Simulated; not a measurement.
# How long does r²SCAN take for Si3H7O?

Si3H7O (SMILES [SiH2+][SiH2]O[SiH3]) has 11 atoms, and is taken here with a charge of +1 and with spin multiplicity 1. A run at the r²SCAN-D4/def2-SVP level (103 basis functions) took 2.1 s, on 2 threads of an Arm Neoverse V2. Every run below took under ten seconds.

Neighbour distances: Si–Si 2.38 Å, Si–O 1.60 to 1.68 Å, Si–H 1.45 to 1.47 Å. Single points, computed with an electronic-structure code. Each one ran with 2 threads of an Arm Neoverse V2.
- r²SCAN-D4 (def2-SVP, 103 functions; no search from other starts): 2.1 s; energy −947.18073 hartree, HOMO–LUMO gap 2.15 eV
- HF (STO-3G, 39 functions): 0.16 s; energy −934.55522 hartree

No cost ratio is given, since the runs differ in settings.

The r²SCAN-D4/def2-SVP run was launched with `dft run input.yaml --threads 2 --pin off --max-ram 4350MiB --events-out events.jsonl --progress --plain --runs-dir runs`.

Times are wall-clock times, each measured once on a shared host, where other jobs can slow it. The times of the program are those of a development build of December 2026. Unless noted, its times include a search for a lower state from other starts. The results hold for the settings shown, and need not be converged.
